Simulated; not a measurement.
The cost of calculations on ScO3

ScO3 has 4 atoms, and is taken here with a charge of +1 and with spin multiplicity 1. A run at the CCSD(T)/def2-TZVPP level (157 basis functions) needed 47 s, on 4 threads of an Arm Neoverse V1, building on an earlier run.

Neighbour distances: Sc–O 1.68 to 2.09 Å, O–O 1.33 Å. Single points, computed with an electronic-structure code. Settings: no search from other starts; started from an earlier run. Hardware for each run: 4 threads of an Arm Neoverse V1.

Method     Basis                       Energy (hartree)  Correlation energy (hartree)  HOMO–LUMO gap (eV)  Wall time  Notes
PBE-D4     def2-TZVP (138 functions)   −985.66858        –                             –                   1.3 s
r²SCAN-D4  def2-TZVP (138 functions)   −985.94931        –                             0.05                2.8 s
PBE0-D4    def2-TZVP (138 functions)   −985.63397        –                             1.74                1.7 s
CCSD(T)    def2-TZVPP (157 functions)  −985.07519        −1.10129                      –                   47 s       8 frozen orbitals

No ratio to PBE-D4/def2-TZVP is drawn for r²SCAN-D4/def2-TZVP, PBE0-D4/def2-TZVP or CCSD(T)/def2-TZVPP, because of different settings or a start from an earlier run. The T1 diagnostic reaches 0.055, so coupled cluster is less dependable here than usual.

The CCSD(T)/def2-TZVPP run was launched with:
    dft run in.yaml --threads 4 --pin off --events-out ev --progress --plain --max-ram 3916MiB

Times are wall-clock times, each measured once on a host shared with other jobs, which makes it rough. The program was a development build of December 2026, and later builds may differ in speed. The results hold for the settings shown, and need not be converged.
